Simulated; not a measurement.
# How long does BHLYP take for AlGe3H9?

AlGe3H9 has 13 atoms, and is taken here with a charge of −1 and with spin multiplicity 2. A run at the BHLYP-D3(BJ)-ATM/cc-pVTZ-DK level (289 basis functions) finished in 9.0 s, on one NVIDIA H100 GPU and 2 threads of an AMD EPYC 7R13 (Zen 3).

Neighbour distances: Al–Ge 2.46 to 2.53 Å, Ge–H 1.49 to 1.58 Å. The geometry need not be a minimum. Single point with forces, run with an electronic-structure code. Settings: cc-pVTZ-DK (289 functions); unrestricted. BHLYP-D3(BJ)-ATM took 9.0 s on one NVIDIA H100 GPU and 2 threads of an AMD EPYC 7R13 (Zen 3). Result: energy −6544.66059 hartree.

Another geometry was used too. Neighbour distances: Al–Ge 2.48 Å, Ge–H 1.54 Å. Single point, computed with an electronic-structure code. Settings: 6-31G (112 functions); restricted open-shell; density fitting. MP2 (32 frozen orbitals) took 6.5 s on 2 threads of an AMD EPYC 7R13 (Zen 3). Result: energy −6472.86070 hartree, correlation energy −0.68068 hartree.

The BHLYP-D3(BJ)-ATM/cc-pVTZ-DK run was launched with `dft run in.yaml --threads 2 --pin off --events-out ev --progress --plain --max-ram 20480MiB --backend cuda --devices 0, --max-vram 18GiB`.

Each time is the wall time of a single run on a host shared with other jobs, which makes it rough. Other jobs may have used the GPU too. The program was a development build of December 2026, and later builds may differ in speed. Unless noted, its times include a search for a lower state from other starts. Results belong to these settings; their convergence is not shown here.
